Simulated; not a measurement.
How long does CCSD(T) take for C5H3BrClF?

C5H3BrClF (SMILES FC1C=C(Cl)C(Br)=C1) has 11 atoms, and is taken here as neutral and with spin multiplicity 1. A run at the CCSD(T)/def2-SVP level (149 basis functions) needed 47 s, on 4 threads of an Arm Neoverse V1. Every run below took under a minute.

Neighbour distances include: C–Br 1.87 Å, C–Cl 1.71 Å, C–F 1.38 Å, C–C 1.35 to 1.51 Å. Single points, run with an electronic-structure code. Each run used 4 threads of an Arm Neoverse V1.

Method   Basis                       Energy (hartree)  Correlation energy (hartree)  Wall time  Notes
MP2      def2-TZVPP (318 functions)  −3324.00099       −1.49627                      12 s       20 frozen orbitals
CCSD(T)  def2-SVP (149 functions)    −3322.96977       −1.27846                      47 s       20 frozen orbitals

No ratio is drawn from the two times, since the runs differ in settings.

Another geometry was used too. Neighbour distances include: C–Br 1.87 Å, C–Cl 1.70 Å, C–F 1.37 Å, C–C 1.34 to 1.51 Å. Single point, computed with an electronic-structure code. Settings: def2-SVP (149 functions); no search from other starts. r²SCAN-D4 took 2.3 s on 4 threads of an Arm Neoverse V1. Result: energy −3325.61781 hartree.

The CCSD(T)/def2-SVP run was launched with:
    dft run input.yaml --threads 4 --pin off --max-ram 7830MiB --events-out events.jsonl --progress --plain --runs-dir runs

Each time is the wall time of a single run on a shared host, where other jobs can slow it. The times of the program are those of a development build of December 2026. Unless noted, its times include a search for a lower state from other starts. The results hold for the settings shown, and need not be converged.
